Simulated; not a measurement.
# The cost of calculations on Li2BeSiS4

The system is a crystal of composition Li2BeSiS4. A run at the r²SCAN level (8 atoms, 8×8×8 k mesh) needed 30 s, on 2 threads of an Arm Neoverse V1. Every run below took under five minutes.

Cell: 8 atoms, space group I-42m, edges of 6.681 Å, angles of 136.3°, 136.3° and 63.6°, 17.57 Å³ per atom. Single points with forces, stress and bands on a path, run with an electronic-structure code. Settings: an 8×8×8 k mesh; no spin polarisation. Each one ran with 2 threads of an Arm Neoverse V1.

| Method | Basis | Gap (eV) | Pressure (GPa) | Largest force (eV/Å) | Wall time |
| --- | --- | --- | --- | --- | --- |
| PBE | PAW, 420 eV | 2.63 | 1.1 | 0.193 | 13 s |
| r²SCAN | PAW, 500 eV | 3.06 | 0.0 | 0.001 | 30 s |

No cost ratio is given, since the runs differ in settings.

Starting cell: 8 atoms, space group I-42m, edges of 6.661 Å, angles of 136.5°, 136.5° and 63.2°, 17.30 Å³ per atom. Relaxation of cell and atoms, run with an electronic-structure code. Settings: plane waves to 500 eV with PAW; a 6×6×6 k mesh; no spin polarisation. r²SCAN+rVV10 took 75 s on 4 threads of an Arm Neoverse N1. Result: relaxed volume 17.39 Å³/atom, gap 3.02 eV.

The r²SCAN run was launched with `dft run input.yaml --threads 2 --pin off --max-ram 3686MiB --backend cpu --events-out ev --progress --plain --runs-dir out`.

Times are wall-clock times, each measured once on a shared host, where other jobs can slow it. The program was a development build of December 2026, and later builds may differ in speed. Gaps are read on the k mesh, which can miss the band edges. The results hold for the settings shown, and need not be converged.
